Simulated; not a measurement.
# HfTi18H2O37Cl4 at 3 levels of theory: results, times and hardware

The system is a slab of composition HfTi18H2O37Cl4. A run at the HSE06-D3(BJ) level (62 atoms, 3×2×1 k mesh) needed 2.0 min, on one NVIDIA H100 GPU and 4 threads of an AMD EPYC 7R13 (Zen 3).

Cell: 62 atoms, edges of 6.497, 8.877 and 24.527 Å, angles of 90°. Single points, computed with an electronic-structure code. Settings: a 3×2×1 k mesh; no spin polarisation. Each run used one NVIDIA H100 GPU and 4 threads of an AMD EPYC 7R13 (Zen 3).
- PBE-D3(BJ) (plane waves to 420 eV with PAW; also forces): 3.6 s; gap 0.01 eV, largest force 3.152 eV/Å
- r²SCAN+rVV10 (plane waves to 500 eV with PAW; also forces): 25 s; no gap, largest force 3.439 eV/Å
- HSE06-D3(BJ) (plane waves to 420 eV with PAW): 2.0 min; no gap

No ratio to PBE-D3(BJ) is drawn for r²SCAN+rVV10 or HSE06-D3(BJ), since the runs differ in settings. The forces show that the atoms are well away from equilibrium.

Times are wall-clock times, each measured once on a shared host, where other jobs can slow it. Other jobs may have used the GPU too. The times of the program are those of a development build of December 2026. Gaps lie between the cell's highest filled and lowest empty level on the k mesh. The results hold for the settings shown, and need not be converged.
